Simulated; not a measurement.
# How long does r²SCAN50 take for GaSbH4O?

GaSbH4O has 7 atoms, and is taken here with a charge of +1 and with spin multiplicity 2. A run at the r²SCAN50-D4/STO-3G level (54 basis functions) needed 19 s, on 2 threads of an Intel Xeon Platinum 8375C (Ice Lake). Every run below took under a minute.

Neighbour distances: Sb–O 1.95 Å, Ga–O 1.79 Å, Sb–H 1.72 to 1.73 Å, Ga–H 1.56 to 1.57 Å. Single points, run with an electronic-structure code. Settings: unrestricted. Hardware for each run: 2 threads of an Intel Xeon Platinum 8375C (Ice Lake).

| Method | Basis | Energy (hartree) | Wall time | Notes |
| --- | --- | --- | --- | --- |
| PBEsol | def2-SVPD (125 functions) | −2239.74918 | 10 s | core potential; also forces |
| r²SCAN50-D4 | STO-3G (54 functions) | −8232.52704 | 19 s |  |

No ratio is drawn from the two times, since the runs differ in settings.

The r²SCAN50-D4/STO-3G run was launched with `dft run in.yaml --threads 2 --pin off --events-out ev --progress --plain --max-ram 4352MiB`.

Each time is the wall time of a single run on a host shared with other jobs, which makes it rough. The program was a development build of December 2026, and later builds may differ in speed. Unless noted, its times include a search for a lower state from other starts. The results hold for the settings shown, and need not be converged.
